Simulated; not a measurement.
# C2H3N at 8 levels of theory: results, times and hardware

C2H3N has 6 atoms, and is taken here with a charge of +1 and with spin multiplicity 2. A run at the CCSD(T)/def2-TZVPP level (135 basis functions) took 38 s, on 2 threads of an Arm Neoverse V1. Every run below took under a minute.

Neighbour distances: C–N 1.25 to 1.53 Å, C–C 1.44 Å, C–H 1.08 to 1.09 Å. Single points, run with an electronic-structure code. Settings: unrestricted. Each one ran with 2 threads of an Arm Neoverse V1.

| Method | Basis | Energy (hartree) | Correlation energy (hartree) | Wall time | Notes |
| --- | --- | --- | --- | --- | --- |
| PBE-D4 | def2-TZVPP (135 functions) | −132.18159 | – | 2.7 s |  |
| r²SCAN-D4 | def2-TZVPP (135 functions) | −132.26658 | – | 6.5 s |  |
| B3LYP-D4 | def2-TZVPP (135 functions) | −132.34718 | – | 2.8 s |  |
| PBE0-D4 | def2-TZVPP (135 functions) | −132.18516 | – | 2.8 s |  |
| ωB97M-V | def2-TZVPP (135 functions) | −132.28803 | – | 20 s |  |
| B2PLYP | def2-TZVPP (135 functions) | −132.23066 | – | 5.5 s | 3 frozen orbitals |
| MP2 | def2-QZVPP (261 functions) | −132.04237 | −0.48854 | 24 s | 3 frozen orbitals |
| CCSD(T) | def2-TZVPP (135 functions) | −132.06447 | −0.51656 | 38 s | 3 frozen orbitals |

No ratio to PBE-D4/def2-TZVPP is drawn for the higher levels, because of different settings or searches for a lower state. ⟨S²⟩ of the unrestricted determinant reaches 0.92, against 0.75 for a pure spin state.

The CCSD(T)/def2-TZVPP run was launched with `dft run in.yaml --threads 2 --pin off --events-out ev --progress --plain --max-ram 4352MiB`.

Each time is the wall time of a single run on a shared host, where other jobs can slow it. The times of the program are those of a development build of December 2026. Unless noted, its times include a search for a lower state from other starts. The results hold for the settings shown, and need not be converged.
